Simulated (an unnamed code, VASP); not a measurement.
# What PBE and HSE06 cost for Si32As

The system is a supercell of composition Si32As with a charge of −1 per cell. A run at the HSE06 level (33 atoms, 1×1×1 shifted k mesh) needed 4.6 min in VASP, with 1 MPI rank on an Intel Xeon (Emerald Rapids).

Cell: 33 atoms, edges of 9.474 Å, angles of 109.5°, 19.84 Å³ per atom. Single points with forces and stress, run with VASP 6.6.1. Settings: a 1×1×1 shifted k mesh; no spin polarisation. Hardware for each run: 1 MPI rank on an Intel Xeon (Emerald Rapids).
- PBE (plane waves to 400 eV with PAW (As, Si)): 85 s; largest force 0.042 eV/Å
- r²SCAN (plane waves to 440 eV with PAW (As, Si); symmetry off): 6.4 min; largest force 0.385 eV/Å
- HSE06 (plane waves to 400 eV with PAW (As, Si); PRECFOCK = Fast; symmetry off): 4.6 min; largest force 0.372 eV/Å

No ratio to PBE is drawn for r²SCAN or HSE06, since the runs differ in settings. The times of r²SCAN and HSE06 include a first step with PBE, which took 1.7 min and 73 s.

The cell is the same as above. Single points with forces, computed with the unnamed code. Settings: a 1×1×1 shifted k mesh; no spin polarisation. Each one ran with one NVIDIA H100 GPU and 2 threads of an AMD EPYC 7R13 (Zen 3).
- PBE (plane waves to 550 eV with PAW): gap 1.08 eV, largest force 0.029 eV/Å
- r²SCAN (plane waves to 500 eV with PAW): gap 1.21 eV, largest force 0.384 eV/Å

Each step of the HSE06 run was launched with `mpirun -np 1 vasp_std > vasp.out`.

Times are wall-clock times, each measured once on a host shared with other jobs, which makes it rough. The unnamed code was a development build of December 2026. Gaps lie between the cell's highest filled and lowest empty level on the k mesh. The 1×1×1 mesh is coarse, and a denser one would cost more. The results hold for the settings shown, and need not be converged.
